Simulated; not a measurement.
# The cost of calculations on NaCu

The system is a crystal of composition NaCu. A relaxation of cell and atoms at the r²SCAN level (4 atoms, 10×10×10 k mesh) finished in 97 s, on 1 thread of an Intel Xeon Platinum 8259CL (Cascade Lake). Every run below took under five minutes.

Starting cell: 4 atoms, space group Fd-3m, edges of 5.145 Å, angles of 60°, 24.07 Å³ per atom. Relaxation of cell and atoms, computed with an electronic-structure code. Settings: plane waves to 500 eV with PAW; a 10×10×10 k mesh; no spin polarisation. r²SCAN took 97 s on 1 thread of an Intel Xeon Platinum 8259CL (Cascade Lake). Result: relaxed volume 17.45 Å³/atom, no gap.

Starting cell: 4 atoms, space group Fd-3m, edges of 5.133 Å, angles of 60°, 23.91 Å³ per atom. Relaxation of cell and atoms, run with an electronic-structure code. Further output: fields on a grid. Settings: plane waves to 420 eV with PAW; a 10×10×10 k mesh; no spin polarisation. PBEsol took 46 s on 1 thread of an Arm Neoverse V2. Result: relaxed volume 17.22 Å³/atom, no gap.

The r²SCAN run was launched with `dft run input.yaml --threads 1 --pin off --max-ram 2560MiB --backend cpu --events-out ev --progress --plain --runs-dir out`.

Times are wall-clock times, each measured once on a shared host, where other jobs can slow it. The program was a development build of December 2026, and later builds may differ in speed. The results hold for the settings shown, and need not be converged.
